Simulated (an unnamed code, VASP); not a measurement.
# Timings for InAl3: PBE and r²SCAN

The system is a crystal of composition InAl3. A run at the r²SCAN level (8 atoms, 5×5×5 k mesh) needed 9.3 min in VASP, with 1 MPI rank on an Intel Xeon.

Starting cell: 8 atoms, space group P6_3/mmc, edges of 5.510, 5.510 and 4.508 Å, angles of 90°, 90° and 120°, 14.82 Å³ per atom. Relaxation of cell and atoms, computed with the unnamed code. Settings: plane waves to 420 eV with PAW; a 6×6×4 k mesh; no spin polarisation; PBE. Result: relaxed volume 19.55 Å³/atom, no gap.

Another cell: 8 atoms, space group P6_3/mmc, edges of 6.238, 6.238 and 5.013 Å, angles of 90°, 90° and 120°, 21.12 Å³ per atom. Single point with forces and stress, computed with VASP 6.6.1. Settings: plane waves to 550 eV with PAW (Al, In_d); a 5×5×5 k mesh; no spin polarisation. r²SCAN took 9.3 min with 1 MPI rank on an Intel Xeon. Result: no gap, pressure −6.1 GPa, largest force 0.371 eV/Å.

The time of r²SCAN includes a first step with PBE, which took 1.9 min.

Each step of the r²SCAN run was launched with `mpirun -np 1 vasp_std > vasp.out`.

Each time is the wall time of a single run on a shared host, where other jobs can slow it. The unnamed code was a development build of December 2026. Results belong to these settings; their convergence is not shown here.
